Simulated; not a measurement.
# How long does CCSD(T) take for C5H4BNO?

C5H4BNO (SMILES N#CC1=CC=CB1O) has 12 atoms, and is taken here as neutral and with spin multiplicity 1. A run at the CCSD(T)/def2-SVP level (132 basis functions) took 73 s, on 2 threads of an Intel Xeon at 2.5 GHz (Skylake/Cascade Lake).

Neighbour distances include: C–N 1.17 Å, B–O 1.34 Å, C–C 1.35 to 1.49 Å, B–C 1.58 to 1.61 Å. Single points, run with an electronic-structure code. Each one ran with 2 threads of an Intel Xeon at 2.5 GHz (Skylake/Cascade Lake).

| Method | Basis | Energy (hartree) | Correlation energy (hartree) | Wall time | Notes |
| --- | --- | --- | --- | --- | --- |
| MP2 | def2-TZVPP (304 functions) | −347.09024 | −1.27860 | 34 s | 8 frozen orbitals |
| CCSD(T) | def2-SVP (132 functions) | −346.55039 | −1.13240 | 73 s | 8 frozen orbitals |

No ratio is drawn from the two times, since the runs differ in settings.

Another geometry was used too. Neighbour distances include: C–N 1.15 Å, B–O 1.32 Å, C–C 1.34 to 1.47 Å, B–C 1.58 to 1.61 Å. Single point, computed with an electronic-structure code. Settings: def2-SVP (132 functions); no search from other starts. r²SCAN-D4 took 7.9 s on 2 threads of an Intel Xeon at 2.5 GHz (Skylake/Cascade Lake). Result: energy −347.30718 hartree, HOMO–LUMO gap 2.34 eV.

The CCSD(T)/def2-SVP run was launched with `dft run input.yaml --threads 2 --pin off --max-ram 5220MiB --events-out events.jsonl --progress --plain --runs-dir runs`.

Times are wall-clock times, each measured once on a shared host, where other jobs can slow it. The program was a development build of December 2026, and later builds may differ in speed. Unless noted, its times include a search for a lower state from other starts. The results hold for the settings shown, and need not be converged.
